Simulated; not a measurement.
# C2H8SiSn at 2 levels of theory: results, times and hardware

C2H8SiSn (SMILES [SiH3]C[CH2][SnH]) has 12 atoms, and is taken here as neutral and with spin multiplicity 1. A run at the r²SCAN-D4/def2-SVP level (112 basis functions) took 2.6 s, on 2 threads of an Arm Neoverse V2. Every run below took under ten seconds.

Neighbour distances include: Sn–C 2.27 Å, Si–C 1.90 Å, C–C 1.53 Å, Sn–H 1.82 Å. Single points, computed with an electronic-structure code. Hardware for each run: 2 threads of an Arm Neoverse V2.

| Method | Basis | Energy (hartree) | Wall time | Notes |
| --- | --- | --- | --- | --- |
| r²SCAN-D4 | def2-SVP (112 functions) | −584.61583 | 2.6 s | no search from other starts; core potential |
| HF | STO-3G (54 functions) | −6328.32209 | 0.46 s |  |

No ratio is drawn from the two times, since the runs differ in settings.

The r²SCAN-D4/def2-SVP run was launched with `dft run input.yaml --threads 2 --pin off --max-ram 4350MiB --events-out events.jsonl --progress --plain --runs-dir runs`.

Times are wall-clock times, each measured once on a host shared with other jobs, which makes it rough. The program was a development build of December 2026, and later builds may differ in speed. Unless noted, its times include a search for a lower state from other starts. The results hold for the settings shown, and need not be converged.
